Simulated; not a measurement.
# How long does CCSD(T) take for CH4OSi2?

CH4OSi2 has 8 atoms, and is taken here as neutral and with spin multiplicity 1. A run at the CCSD(T)/def2-TZVPP level (202 basis functions) finished in 49 s, on 2 threads of an Arm Neoverse V2. Every run below took under a minute.

Neighbour distances: Si–O 1.79 to 2.03 Å, Si–C 1.92 Å, C–O 1.29 Å, Si–H 1.48 to 1.52 Å. Single points, computed with an electronic-structure code. Settings: def2-TZVPP (202 functions). Each one ran with 2 threads of an Arm Neoverse V2.
- PBE-D4: 1.9 s; energy −694.17750 hartree
- r²SCAN-D4: 4.0 s; energy −694.48030 hartree
- B3LYP-D4: 2.5 s; energy −694.65350 hartree
- PBE0-D4: 2.7 s; energy −694.22091 hartree, HOMO–LUMO gap 3.17 eV
- ωB97M-V: 9.0 s; energy −694.51453 hartree
- CCSD(T) (12 frozen orbitals): 49 s; energy −693.48623 hartree, correlation energy −0.68999 hartree

At the same numerical settings on the same kind of machine, r²SCAN-D4 took about 2.1 times as long as PBE-D4, ωB97M-V about 4.6 times and CCSD(T) about 25 times.

The CCSD(T) run was launched with `dft run in.yaml --threads 2 --pin off --events-out ev --progress --plain --max-ram 4352MiB`.

Times are wall-clock times, each measured once on a host shared with other jobs, which makes it rough. The times of the program are those of a development build of December 2026. Unless noted, its times include a search for a lower state from other starts. The results hold for the settings shown, and need not be converged.
